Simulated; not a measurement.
# Ca7F16: results and run times by method

The system is a supercell of composition Ca7F16 with a charge of −1 per cell. A run at the HSE06 level (23 atoms, 1×1×1 shifted k mesh) took 22 s, on one NVIDIA H100 GPU and 2 threads of an AMD EPYC 7R13 (Zen 3), building on an earlier run.

Cell: 23 atoms, edges of 7.795 Å, angles of 60°, 14.56 Å³ per atom. Single points with forces, computed with an electronic-structure code. Settings: a 1×1×1 shifted k mesh; spin-polarised; total moment held. Each run used one NVIDIA H100 GPU and 2 threads of an AMD EPYC 7R13 (Zen 3).

| Method | Basis | Gap (eV) | Largest force (eV/Å) | Net moment (μB) | Wall time | Notes |
| --- | --- | --- | --- | --- | --- | --- |
| PBE | PAW, 550 eV | 0.20 | 0.027 | 1.00 | 2.2 s |  |
| r²SCAN | PAW, 500 eV | 0.21 | 0.099 | 1.00 | 2.8 s |  |
| HSE06 | PAW, 420 eV | 0.58 | 0.073 | 1.00 | 22 s | started from an earlier run; also populations, field gradients and analysis of states |

No ratio to PBE is drawn for r²SCAN or HSE06, since the runs differ in settings. At one k point in this cell, the results of HSE06 may be off.

Each time is the wall time of a single run on a shared host, where other jobs can slow it. Other jobs may have used the GPU too. The times of the program are those of a development build of December 2026. With spin, its times can include a search for a lower state. Gaps lie between the cell's highest filled and lowest empty level on the k mesh. The 1×1×1 mesh is coarse, and a denser one would cost more. Results belong to these settings; their convergence is not shown here.
